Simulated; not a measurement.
# How long does PBE0 take for LiGa15N15?

The system is a supercell of composition LiGa15N15 with a charge of −1 per cell. A run at the PBE0 level (31 atoms, 1×1×1 shifted k mesh) took 19 s, on 8 threads of an Intel Xeon Platinum 8581C (Emerald Rapids), building on an earlier run.

Cell: 31 atoms, edges of 6.437, 6.437 and 10.487 Å, angles of 90°, 90° and 120°, 12.14 Å³ per atom. Single points with forces, computed with an electronic-structure code. Settings: plane waves to 420 eV with PAW (an earlier set); a 1×1×1 shifted k mesh; no spin polarisation; started from an earlier run. Each one ran with 8 threads of an Intel Xeon Platinum 8581C (Emerald Rapids).
- PBE (also populations and analysis of states): 1.3 s; gap 2.52 eV, largest force 0.033 eV/Å
- PBE0: 19 s; gap 4.33 eV, largest force 0.338 eV/Å

No cost ratio is given, since the runs differ in settings. From PBE to PBE0 the gap goes from 2.52 to 4.33 eV. At one k point in this cell, the results of PBE0 may be off.

The PBE0 run was launched with `dft run input.yaml --threads 8 --pin off --max-ram 18841MiB --backend cpu --events-out ev --progress --plain --runs-dir out`.

Each time is the wall time of a single run on a shared host, where other jobs can slow it. The program was a development build of December 2026, and later builds may differ in speed. Gaps lie between the cell's highest filled and lowest empty level on the k mesh. The 1×1×1 mesh is coarse, and a denser one would cost more. The results hold for the settings shown, and need not be converged.
